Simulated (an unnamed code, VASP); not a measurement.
How long does G₀W₀@PBE take for HgS?

The system is a crystal of composition HgS. A run at the G₀W₀@PBE level (6 atoms, 6×6×2 k mesh) needed 61 s in the unnamed code, on one NVIDIA H100 GPU and 2 threads of an AMD EPYC 7R13 (Zen 3).

Cell: 6 atoms, space group P3_221, edges of 4.145, 4.145 and 9.496 Å, angles of 90°, 90° and 120°, 23.55 Å³ per atom. Single points, run with the unnamed code. Settings: a 6×6×2 k mesh; no spin polarisation.

Method      Basis        Gap (eV)  Pressure (GPa)  Largest force (eV/Å)  Wall time  Hardware                                               Notes
PBE         PAW, 420 eV  1.45      4.2             0.334                 1.9 s      4 threads, Arm Neoverse V2                             also forces and stress
r²SCAN      PAW, 500 eV  1.74      2.4             0.203                 11 s       1 thread, Intel Xeon Platinum 8488C (Sapphire Rapids)  also forces and stress
HSE06       PAW, 420 eV  2.31      2.5             0.074                 45 s       1 × NVIDIA H100 + 2 threads, AMD EPYC 7R13 (Zen 3)     also forces, stress and bands on a path
PBE0        PAW, 420 eV  2.97      2.4             0.062                 39 s       1 × NVIDIA H100 + 2 threads, AMD EPYC 7R13 (Zen 3)     also forces, stress and bands on a path
G₀W₀@HSE06  PAW, 420 eV  2.66      –               –                     60 s       1 × NVIDIA H100 + 2 threads, AMD EPYC 7R13 (Zen 3)     320 empty bands; screening to 100 eV; contour deformation
G₀W₀@PBE    PAW, 420 eV  2.23      –               –                     61 s       1 × NVIDIA H100 + 2 threads, AMD EPYC 7R13 (Zen 3)     711 empty bands; screening to 170 eV; contour deformation

No ratio to PBE is drawn for the higher levels, since the runs differ in hardware and settings. From PBE to HSE06 the gap goes from 1.45 to 2.31 eV. The 2.66 eV of G₀W₀@HSE06 is a quasiparticle gap; its starting point has 2.31 eV.

The cell is the same as above. Single points, run with VASP 6.6.1. Settings: no spin polarisation.

Method  Basis                k mesh  Gap (eV)  Pressure (GPa)  Largest force (eV/Å)  Hardware                                             Notes
PBE     PAW (Hg, S), 500 eV  6×6×2   1.47      4.6             0.417                 1 × NVIDIA H100 + 1 MPI rank, AMD EPYC 7R13 (Zen 3)  also forces and stress
TB-mBJ  PAW (Hg, S), 520 eV  5×5×2   2.12      –               –                     2 MPI ranks, Intel Xeon 6975P-C (Granite Rapids)     also bands on a path
HF      PAW (Hg, S), 400 eV  6×6×2   8.53      8.5             0.213                 1 × NVIDIA H100 + 1 MPI rank, AMD EPYC 7R13 (Zen 3)  also forces and stress
PBE0    PAW (Hg, S), 400 eV  6×6×2   3.01      2.7             0.143                 1 × NVIDIA H100 + 1 MPI rank, AMD EPYC 7R13 (Zen 3)  also forces and stress

The starting cell is the same as above. Relaxations of cell and atoms, computed with VASP 6.6.1. Settings: plane waves to 600 eV with PAW (Hg, S); a 9×9×3 k mesh; no spin polarisation. Hardware for each run: 2 MPI ranks on an Intel Xeon 6975P-C (Granite Rapids).

Method      Relaxed volume (Å³/atom)  Gap (eV)
PBE-D3(BJ)  23.81                     1.22
r²SCAN      25.40                     1.88

The cell relaxes to 25.40 Å³ per atom with r²SCAN, against 23.81 with PBE-D3(BJ).

The r²SCAN (VASP) run was launched with:
    mpirun -np 2 vasp_std > vasp.out

Each time is the wall time of a single run on a host shared with other jobs, which makes it rough. Other jobs may have used the GPU too. The times of the unnamed code are those of a development build of December 2026. Gaps are read on the k mesh, which can miss the band edges. The results hold for the settings shown, and need not be converged.
